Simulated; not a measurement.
The cost of calculations on TiO4

TiO4 has 5 atoms, and is taken here as neutral and with spin multiplicity 5, which need not be its ground state. A run at the PBE0-D4/def2-TZVP level (169 basis functions) took 8.0 s, on 4 threads of an Arm Neoverse V1, building on an earlier run. Every run below took under a minute.

Neighbour distances: Ti–O 2.02 Å, O–O 1.30 Å. Single points, computed with an electronic-structure code. Settings: unrestricted; no search from other starts. Each one ran with 4 threads of an Arm Neoverse V1.

Method        Basis                      Energy (hartree)  Wall time  Notes
LDA           def2-TZVP (169 functions)  −1146.19199       1.4 s      started from an earlier run
PBE-D4        def2-TZVP (169 functions)  −1149.83512       3.0 s      started from an earlier run
r²SCAN-D4     def2-TZVP (169 functions)  −1150.17471       14 s       started from an earlier run
HF            6-31G (63 functions)       −1147.55515       0.65 s
B3LYP-D4      6-31G (63 functions)       −1150.05317       2.9 s
CAM-B3LYP-D4  def2-TZVP (169 functions)  −1150.27908       9.5 s      started from an earlier run
PBE0-D4       def2-TZVP (169 functions)  −1149.82244       8.0 s      started from an earlier run

No ratio to PBE-D4/def2-TZVP is drawn for the higher levels, because of different settings or a start from an earlier run.

The PBE0-D4/def2-TZVP run was launched with:
    dft run in.yaml --threads 4 --pin off --events-out ev --progress --plain --max-ram 4787MiB

Times are wall-clock times, each measured once on a host shared with other jobs, which makes it rough. The times of the program are those of a development build of December 2026. The results hold for the settings shown, and need not be converged.
